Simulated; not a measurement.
# C3H7BO at 2 levels of theory: results, times and hardware

C3H7BO (SMILES CB1CCO1) has 12 atoms, and is taken here as neutral and with spin multiplicity 3, which need not be its ground state. A run at the BHLYP-D4/def2-SVP level (105 basis functions) took 5.5 s, on 4 threads of an Arm Neoverse V1. Every run below took under ten seconds.

Neighbour distances include: C–O 1.45 Å, B–O 1.37 Å, C–C 1.53 Å, B–C 1.55 to 1.59 Å. Single point with forces, computed with an electronic-structure code. Settings: 6-31G* (84 functions); unrestricted. B3LYP5 took 4.1 s on 4 threads of an Arm Neoverse V1. Result: energy −218.26845 hartree, dipole 2.23 D.

Another geometry was used too. Neighbour distances include: C–O 1.52 Å, B–O 1.44 Å, C–C 1.61 Å, B–C 1.63 to 1.67 Å. The geometry need not be a minimum. Single point with forces, computed with an electronic-structure code. Settings: def2-SVP (105 functions); unrestricted. BHLYP-D4 took 5.5 s on 4 threads of an Arm Neoverse V1. Result: energy −218.10184 hartree, dipole 3.09 D.

The BHLYP-D4/def2-SVP run was launched with `dft run in.yaml --threads 4 --pin off --events-out ev --progress --plain --max-ram 10444MiB`.

Times are wall-clock times, each measured once on a shared host, where other jobs can slow it. The times of the program are those of a development build of December 2026. Unless noted, its times include a search for a lower state from other starts. Results belong to these settings; their convergence is not shown here.
